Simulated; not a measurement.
Timings for As4: PBE, MP2 and more

As4 has 4 atoms, and is taken here with a charge of −1 and with spin multiplicity 4, which need not be its ground state. A run at the MP2/def2-TZVPD level (216 basis functions) finished in 13 s, on 4 threads of an Arm Neoverse V2, building on an earlier run. Every run below took under a minute.

Neighbour distances: As–As 2.45 Å. Single points, computed with an electronic-structure code. Settings: unrestricted; no search from other starts. Hardware for each run: 4 threads of an Arm Neoverse V2.

Method     Basis                       Energy (hartree)  Correlation energy (hartree)  Wall time  Notes
PBE-D4     def2-TZVPD (216 functions)  −8942.29088       –                             6.0 s      started from an earlier run
r²SCAN-D4  def2-TZVPD (216 functions)  −8943.58160       –                             12 s       started from an earlier run
HF         STO-3G (72 functions)       −8837.08869       –                             0.80 s
B3LYP-D4   def2-TZVPD (216 functions)  −8943.78351       –                             10 s       started from an earlier run
HSE06-D4   def2-TZVPD (216 functions)  −8942.54528       –                             11 s       started from an earlier run
PBE0-D4    def2-TZVPD (216 functions)  −8942.53659       –                             11 s       started from an earlier run
MP2        def2-TZVPD (216 functions)  −8937.90839       −1.01311                      13 s       36 frozen orbitals; started from an earlier run

No ratio to PBE-D4/def2-TZVPD is drawn for the higher levels, because of a start from an earlier run. The highest filled level lies above zero in at least one run, where the extra charge is then held only by the finite basis.

The MP2/def2-TZVPD run was launched with:
    dft run in.yaml --threads 4 --pin off --events-out ev --progress --plain --max-ram 4787MiB

Times are wall-clock times, each measured once on a shared host, where other jobs can slow it. The times of the program are those of a development build of December 2026. Results belong to these settings; their convergence is not shown here.
